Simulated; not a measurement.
# C4H13GaOSi at 10 levels of theory: results, times and hardware

C4H13GaOSi has 20 atoms, and is taken here as neutral and with spin multiplicity 1. A run at the CCSD(T)/def2-SVP level (166 basis functions) needed 59 s, on 8 threads of an Arm Neoverse V2. Every run below took under a minute.

Neighbour distances include: Ga–O 1.80 Å, Ga–C 1.97 Å, Si–O 1.64 Å, C–C 1.52 Å. Single points, computed with an electronic-structure code. Each one ran with 8 threads of an Arm Neoverse V2.

| Method | Basis | Energy (hartree) | Dipole (D) | Wall time | Notes |
| --- | --- | --- | --- | --- | --- |
| LDA | def2-TZVPP | −2443.72661 | 2.34 | 2.6 s | also forces |
| PBE-D4 | def2-TZVPP | −2449.25057 | 2.37 | 3.9 s | also forces |
| B97M-V | def2-TZVPP | −2449.53482 | 2.55 | 16 s | also forces |
| r²SCAN-D4 | def2-TZVPP | −2449.82543 | 2.40 | 7.3 s | also forces |
| B3LYP-D4 | def2-TZVPP | −2450.11042 | 2.38 | 9.0 s | also forces |
| PBE0-D4 | def2-TZVPP | −2449.35171 | 2.40 | 9.0 s | also forces |
| ωB97M-V | def2-TZVPP | −2449.74483 | 2.40 | 19 s | also forces |
| PBE-QIDH | def2-TZVPP | −2448.89129 | – | 12 s |  |
| MP2 | def2-TZVPP | −2447.57016 | – | 8.8 s |  |
| CCSD(T) | def2-SVP (166 functions) | −2446.83285 | – | 59 s |  |

On like hardware and at like settings, r²SCAN-D4/def2-TZVPP took about 1.9 times as long as PBE-D4/def2-TZVPP, and ωB97M-V/def2-TZVPP about 4.9 times. No ratio to PBE-D4/def2-TZVPP is drawn for PBE-QIDH/def2-TZVPP, MP2/def2-TZVPP or CCSD(T)/def2-SVP, since the runs differ in settings.

The CCSD(T)/def2-SVP run was launched with `dft run input.yaml --threads 8 --pin off --max-ram 18432MiB --backend cpu --events-out ev --progress --plain --runs-dir out`.

Each time is the wall time of a single run on a shared host, where other jobs can slow it. The program was a development build of December 2026, and later builds may differ in speed. Unless noted, its times include a search for a lower state from other starts. The results hold for the settings shown, and need not be converged.
